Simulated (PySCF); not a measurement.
How long does r²SCAN take for C3H9Ce?

C3H9Ce has 13 atoms, and is taken here with a charge of +1 and with spin multiplicity 1. A run at the r²SCAN level (117 basis functions) finished in 16 s in PySCF, on 2 threads of an Arm Neoverse V1, building on an earlier run.

Neighbour distances: Ce–C 2.29 Å, Ce–H 2.87 to 2.90 Å, C–H 1.11 Å. Single points with forces, run with PySCF 2.14.0. Settings: Ce lcecp-2-SVP with ECP46, C def2-SVP, H def2-SVP (117 functions); density fitting; started from an earlier run. Each run used 2 threads of an Arm Neoverse V1.

Method  Energy (hartree)  HOMO–LUMO gap (eV)  Wall time
r²SCAN  −157.85767        3.28                16 s
HF      −156.52866        9.98                3.8 s

No cost ratio is given, because of a start from an earlier run.

The r²SCAN run was launched with:
    OMP_NUM_THREADS=2 python run.py

Each time is the wall time of a single run on a shared host, where other jobs can slow it. Results belong to these settings; their convergence is not shown here.
